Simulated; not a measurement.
# Gd2CF2: results and run times by method

The system is a crystal of composition Gd2CF2. A relaxation of cell and atoms at the r²SCAN level (5 atoms, 9×9×4 k mesh) needed 43 s, on 8 threads of an Arm Neoverse V2.

Starting cell: 5 atoms, space group P-3m1, edges of 3.732, 3.732 and 6.461 Å, angles of 90°, 90° and 120°, 15.59 Å³ per atom. Relaxations of cell and atoms, computed with an electronic-structure code. Further output: populations. Settings: a 9×9×4 k mesh; spin-polarised. Hardware for each run: 8 threads of an Arm Neoverse V2.

| Method | Basis | Relaxed volume (Å³/atom) | Gap (eV) | Net moment (μB) | Wall time |
| --- | --- | --- | --- | --- | --- |
| PBE | PAW, 420 eV | 15.82 | 0.79 | 14.00 | 24 s |
| PBEsol | PAW, 420 eV | 15.12 | 0.69 | 14.00 | 26 s |
| r²SCAN | PAW, 500 eV | 15.45 | 0.96 | 14.00 | 43 s |

No ratio to PBE is drawn for r²SCAN, since the runs differ in settings.

The r²SCAN run was launched with `dft run input.yaml --threads 8 --pin off --max-ram 14336MiB --backend cpu --events-out ev --progress --plain --runs-dir out`.

Times are wall-clock times, each measured once on a shared host, where other jobs can slow it. The times of the program are those of a development build of December 2026. Gaps are read on the k mesh, which can miss the band edges. Some runs may not have reached the lowest state. The results hold for the settings shown, and need not be converged.
